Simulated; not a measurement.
C4H9CuS2: results and run times by method

C4H9CuS2 has 16 atoms, and is taken here as neutral and with spin multiplicity 3, which need not be its ground state. A run at the PBE0-D4/def2-TZVP level (297 basis functions) needed 63 s, on 4 threads of an Arm Neoverse V2. Every run below took under five minutes.

Neighbour distances include: Cu–S 2.15 to 2.24 Å, C–S 1.86 to 1.87 Å, C–C 1.53 to 1.54 Å, S–H 1.36 Å. Single points, run with an electronic-structure code. Settings: def2-TZVP (297 functions); unrestricted; no search from other starts. Hardware for each run: 4 threads of an Arm Neoverse V2.

Method     Energy (hartree)  Wall time  Notes
PBE-D4     −2593.97856       14 s       started from an earlier run
r²SCAN-D4  −2594.59992       61 s       started from an earlier run
PBE0-D4    −2594.04905       63 s

No ratio to PBE-D4 is drawn for r²SCAN-D4 or PBE0-D4, because of different settings or a start from an earlier run.

The PBE0-D4 run was launched with:
    dft run in.yaml --threads 4 --pin off --events-out ev --progress --plain --max-ram 8704MiB

Each time is the wall time of a single run on a shared host, where other jobs can slow it. The program was a development build of December 2026, and later builds may differ in speed. The results hold for the settings shown, and need not be converged.
